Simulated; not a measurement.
# The cost of calculations on Zn46GeO48

The system is a supercell of composition Zn46GeO48. A run at the HSE06 level (95 atoms, 1×1×1 k mesh) finished in 30 s, on one NVIDIA H100 GPU and 4 threads of an AMD EPYC 7R13 (Zen 3). Every run below took under a minute.

Cell: 95 atoms, edges of 11.362, 11.362 and 10.588 Å, angles of 90°, 90° and 120°, 12.46 Å³ per atom. Single points with forces, run with an electronic-structure code. Settings: no spin polarisation. Hardware for each run: one NVIDIA H100 GPU and 4 threads of an AMD EPYC 7R13 (Zen 3).
- PBE (plane waves to 420 eV with PAW (an earlier set); 1×1×1 shifted mesh): 15 s; gap 1.81 eV, largest force 0.055 eV/Å
- r²SCAN (plane waves to 500 eV with PAW (an earlier set); 1×1×1 mesh): 12 s; gap 0.98 eV, largest force 0.437 eV/Å
- HSE06 (plane waves to 420 eV with PAW (an earlier set); 1×1×1 mesh): 30 s; gap 2.21 eV, largest force 0.658 eV/Å

No ratio to PBE is drawn for r²SCAN or HSE06, since the runs differ in settings.

Each time is the wall time of a single run on a host shared with other jobs, which makes it rough. Other jobs may have used the GPU too. The program was a development build of December 2026, and later builds may differ in speed. Gaps lie between the cell's highest filled and lowest empty level on the k mesh. Results belong to these settings; their convergence is not shown here.
